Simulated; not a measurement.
# C6H18Ga2Te2: results and run times by method

C6H18Ga2Te2 has 28 atoms, and is taken here as neutral and with spin multiplicity 1. A run at the MP2/def2-SVP level (290 basis functions) took 21 s, on 4 threads of an Arm Neoverse V2, building on an earlier run. Every run below took under a minute.

Neighbour distances: Ga–Te 2.72 to 2.73 Å, C–Te 2.16 to 2.17 Å, Ga–C 1.98 Å, C–H 1.10 Å. Single points, computed with an electronic-structure code. Settings: no search from other starts; core potential; started from an earlier run. Each run used 4 threads of an Arm Neoverse V2.
- PBE-D4 (def2-SVP, 290 functions): 7.5 s; energy −4623.74634 hartree, HOMO–LUMO gap 4.03 eV
- r²SCAN-D4 (def2-TZVP, 490 functions; also forces): 33 s; energy −4625.49915 hartree, HOMO–LUMO gap 4.26 eV, dipole 2.11 D
- PBE0-D4 (def2-SVP, 290 functions): 15 s; energy −4623.92260 hartree, HOMO–LUMO gap 5.84 eV
- MP2 (def2-SVP, 290 functions; 32 frozen orbitals): 21 s; energy −4619.17972 hartree, correlation energy −1.58326 hartree

No ratio to PBE-D4/def2-SVP is drawn for r²SCAN-D4/def2-TZVP, PBE0-D4/def2-SVP or MP2/def2-SVP, because of different settings or a start from an earlier run.

The MP2/def2-SVP run was launched with `dft run in.yaml --threads 4 --pin off --events-out ev --progress --plain --max-ram 6963MiB`.

Times are wall-clock times, each measured once on a shared host, where other jobs can slow it. The program was a development build of December 2026, and later builds may differ in speed. Results belong to these settings; their convergence is not shown here.
